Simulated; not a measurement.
# GaBSiNH5 at 2 levels of theory: results, times and hardware

GaBSiNH5 has 9 atoms, and is taken here with a charge of −1 and with spin multiplicity 2. A run at the B2PLYP/aug-cc-pVDZ level (154 basis functions) finished in 97 s, on 2 threads of an Arm Neoverse V1.

Neighbour distances include: Ga–B 2.24 Å, Si–N 1.75 Å, B–N 1.41 Å, Si–H 1.48 to 1.49 Å. Single point with forces, computed with an electronic-structure code. Settings: aug-cc-pVDZ (154 functions); unrestricted. B2PLYP (16 frozen orbitals) took 97 s on 2 threads of an Arm Neoverse V1. Result: energy −2296.32539 hartree.

Another geometry was used too. Neighbour distances include: Ga–B 2.32 Å, Si–N 1.75 Å, B–N 1.42 Å, Si–H 1.30 to 1.64 Å. The geometry need not be a minimum. Single point with forces, computed with an electronic-structure code. Settings: def2-TZVPP (222 functions); restricted open-shell; no search from other starts. PBE took 6.5 s on 2 threads of an Arm Neoverse V1. Result: energy −2296.35225 hartree.

The B2PLYP/aug-cc-pVDZ run was launched with `dft run in.yaml --threads 2 --pin off --events-out ev --progress --plain --max-ram 4352MiB`.

Each time is the wall time of a single run on a host shared with other jobs, which makes it rough. The times of the program are those of a development build of December 2026. Unless noted, its times include a search for a lower state from other starts. The results hold for the settings shown, and need not be converged.
